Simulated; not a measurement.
CuBN2H at 2 levels of theory: results, times and hardware

CuBN2H (SMILES N=N[B][Cu]) has 5 atoms, and is taken here as neutral and with spin multiplicity 2. A run at the r²SCAN-D4/def2-SVP level (78 basis functions) needed 5.4 s, on 1 thread of an Arm Neoverse V1. Every run below took under a minute.

Neighbour distances: Cu–B 1.93 Å, N–N 1.26 Å, B–N 1.27 Å, N–H 1.03 Å. Single points, computed with an electronic-structure code. Settings: unrestricted. Hardware for each run: 1 thread of an Arm Neoverse V1.

Method     Basis                    Energy (hartree)  Wall time  Notes
r²SCAN-D4  def2-SVP (78 functions)  −1774.96862       5.4 s      no search from other starts
HF         STO-3G (34 functions)    −1752.86642       9.9 s

No ratio is drawn from the two times, since the runs differ in settings. ⟨S²⟩ of the unrestricted determinant reaches 2.38, against 0.75 for a pure spin state.

The r²SCAN-D4/def2-SVP run was launched with:
    dft run input.yaml --threads 1 --pin off --max-ram 2610MiB --events-out events.jsonl --progress --plain --runs-dir runs

Each time is the wall time of a single run on a shared host, where other jobs can slow it. The times of the program are those of a development build of December 2026. Unless noted, its times include a search for a lower state from other starts. The results hold for the settings shown, and need not be converged.
